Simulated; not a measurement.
The cost of calculations on GaH4O

GaH4O has 6 atoms, and is taken here as neutral and with spin multiplicity 2. A geometry optimisation at the PBE0-D4/def2-SVP level (66 basis functions) finished in 7.8 s, on 2 threads of an Arm Neoverse V2. Every run below took under ten seconds.

Neighbour distances at the start: Ga–O 2.22 Å, Ga–H 1.60 Å, O–H 0.96 to 0.98 Å. Geometry optimisation, computed with an electronic-structure code. Settings: def2-SVP (66 functions); unrestricted. PBE0-D4 took 7.8 s on 2 threads of an Arm Neoverse V2. Result: energy −2001.78823 hartree, dipole 4.24 D.

Neighbour distances at the start: Ga–O 2.26 Å, Ga–H 1.61 Å, O–H 0.98 to 0.99 Å. Geometry optimisation, run with an electronic-structure code. Settings: def2-SVP (66 functions); unrestricted. PBE took 6.0 s on 2 threads of an Intel Xeon Platinum 8175M (Skylake). Result: energy −2001.74102 hartree, dipole 4.02 D.

The PBE0-D4 run was launched with:
    dft run input.yaml --threads 2 --pin off --max-ram 3072MiB --backend cpu --events-out ev --progress --plain --runs-dir out

Times are wall-clock times, each measured once on a host shared with other jobs, which makes it rough. The times of the program are those of a development build of December 2026. Unless noted, its times include a search for a lower state from other starts. Results belong to these settings; their convergence is not shown here.
